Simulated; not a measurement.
# How long does CCSD(T) take for IrP3H9Cl?

IrP3H9Cl has 14 atoms, and is taken here as neutral and with spin multiplicity 1. A run at the CCSD(T)/def2-SVP level (149 basis functions) finished in 41 s, on 4 threads of an Arm Neoverse V1, building on an earlier run. Every run below took under a minute.

Neighbour distances: Ir–Cl 2.39 Å, Ir–P 2.21 to 2.29 Å, P–H 1.43 to 1.44 Å. Single points, computed with an electronic-structure code. Settings: no search from other starts; core potential; started from an earlier run. Each run used 4 threads of an Arm Neoverse V1.

| Method | Basis | Energy (hartree) | Correlation energy (hartree) | HOMO–LUMO gap (eV) | Dipole (D) | Wall time | Notes |
| --- | --- | --- | --- | --- | --- | --- | --- |
| PBE-D4 | def2-TZVP (242 functions) | −1593.58253 | – | 2.96 | 4.24 | 4.3 s | also forces |
| r²SCAN-D4 | def2-TZVP (242 functions) | −1594.13964 | – | 3.28 | 4.50 | 9.0 s | also forces |
| BHLYP-D4 | def2-TZVP (242 functions) | −1594.03223 | – | 6.69 | – | 6.5 s |  |
| LC-ωPBE | def2-TZVP (242 functions) | −1593.77617 | – | 9.28 | – | 4.8 s |  |
| PBE0-D4 | def2-TZVP (242 functions) | −1593.65242 | – | 4.83 | – | 6.0 s |  |
| B2PLYP | def2-TZVP (242 functions) | −1593.48714 | – | – | – | 10 s | 20 frozen orbitals |
| MP2 | def2-TZVP (242 functions) | −1591.74741 | −1.20207 | – | – | 4.9 s | 20 frozen orbitals |
| RPA@PBE | def2-TZVP (242 functions) | −1592.31404 | −1.86877 | – | – | 9.5 s | 20 frozen orbitals |
| CCSD(T) | def2-SVP (149 functions) | −1591.05599 | −1.05281 | – | – | 41 s | 20 frozen orbitals |

No ratio to PBE-D4/def2-TZVP is drawn for the higher levels, because of different settings or a start from an earlier run.

The CCSD(T)/def2-SVP run was launched with `dft run in.yaml --threads 4 --pin off --events-out ev --progress --plain --max-ram 8704MiB`.

Times are wall-clock times, each measured once on a shared host, where other jobs can slow it. The program was a development build of December 2026, and later builds may differ in speed. Results belong to these settings; their convergence is not shown here.
